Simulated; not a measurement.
# Be4Se4: results and run times by method

Be4Se4 has 8 atoms, and is taken here as neutral and with spin multiplicity 3, which need not be its ground state. A run at the MP2/def2-TZVP level (268 basis functions) finished in 54 s, on 4 threads of an Arm Neoverse N1, building on an earlier run. Every run below took under five minutes.

Neighbour distances: Be–Se 2.05 Å, Be–Be 2.36 Å. Single points, computed with an electronic-structure code. Settings: def2-TZVP (268 functions); unrestricted; no search from other starts; started from an earlier run. Each run used 4 threads of an Arm Neoverse N1.

| Method | Energy (hartree) | Correlation energy (hartree) | Wall time | Notes |
| --- | --- | --- | --- | --- |
| PBE-D4 | −9663.95632 | – | 18 s |  |
| r²SCAN-D4 | −9665.43434 | – | 41 s |  |
| LC-ωPBE | −9664.05927 | – | 79 s |  |
| PBE0-D4 | −9664.27475 | – | 38 s |  |
| MP2 | −9659.51445 | −1.30716 | 54 s | 36 frozen orbitals |

No ratio to PBE-D4 is drawn for the higher levels, because of a start from an earlier run.

The MP2 run was launched with `dft run in.yaml --threads 4 --pin off --events-out ev --progress --plain --max-ram 4787MiB`.

Each time is the wall time of a single run on a shared host, where other jobs can slow it. The times of the program are those of a development build of December 2026. The results hold for the settings shown, and need not be converged.
